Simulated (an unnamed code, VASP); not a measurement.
# The cost of calculations on GeSi3

The system is a crystal of composition GeSi3. A run at the G₀W₀@PBE level (4 atoms, 4×4×4 k mesh) needed 65 s in the unnamed code, on one NVIDIA H100 GPU and 2 threads of an AMD EPYC 7R13 (Zen 3).

Cell: 4 atoms, space group R3m, edges of 6.726 Å, angles of 33.6°, 20.72 Å³ per atom. Single points, computed with the unnamed code. Settings: no spin polarisation.

| Method | Basis | k mesh | Gap (eV) | Pressure (GPa) | Largest force (eV/Å) | Wall time | Hardware | Notes |
| --- | --- | --- | --- | --- | --- | --- | --- | --- |
| PBE | PAW, 420 eV | 8×8×8 | 0.57 | 1.8 | 0.077 | 6.4 s | 2 threads, Arm Neoverse V1 | also forces, stress and bands on a path |
| r²SCAN | PAW, 500 eV | 6×6×6 | 0.79 | 0.0 | 0.006 | 5.5 s | 4 threads, Arm Neoverse V1 | also forces, stress and fields on a grid |
| HSE06 | PAW, 420 eV | 4×4×4 | 1.18 | 0.3 | 0.049 | 19 s | 4 threads, Arm Neoverse V1 | also forces and stress |
| G₀W₀@HSE06 | PAW, 420 eV | 4×4×4 | 1.31 | – | – | 88 s | 1 × NVIDIA H100 + 2 threads, AMD EPYC 7R13 (Zen 3) | 454 empty bands; screening to 180 eV; contour deformation |
| G₀W₀@PBE | PAW, 420 eV | 4×4×4 | 1.10 | – | – | 65 s | 1 × NVIDIA H100 + 2 threads, AMD EPYC 7R13 (Zen 3) | 881 empty bands; screening to 260 eV; contour deformation |
| G₀W₀@PBE0 | PAW, 420 eV | 4×4×4 | 1.46 | – | – | 97 s | 1 × NVIDIA H100 + 2 threads, AMD EPYC 7R13 (Zen 3) | 454 empty bands; screening to 180 eV; contour deformation |

No ratio to PBE is drawn for the higher levels, since the runs differ in hardware and settings. The 1.31 eV of G₀W₀@HSE06 is a quasiparticle gap; its starting point has 1.18 eV.

Starting cell: 4 atoms, space group R3m, edges of 6.774 Å, angles of 33.6°, 21.17 Å³ per atom. Relaxation of cell and atoms, run with VASP 6.6.1. Settings: plane waves to 600 eV with PAW (Ge_d, Si); an 8×8×8 k mesh; no spin polarisation. r²SCAN result: relaxed volume 20.70 Å³/atom, gap 0.77 eV.

r²SCAN includes a first step with PBE.

Each step of the r²SCAN (VASP) run was launched with `mpirun -np 1 vasp_std > vasp.out`.

Times are wall-clock times, each measured once on a host shared with other jobs, which makes it rough. Other jobs may have used the GPU too. The times of the unnamed code are those of a development build of December 2026. Gaps are read on the k mesh, which can miss the band edges. The results hold for the settings shown, and need not be converged.
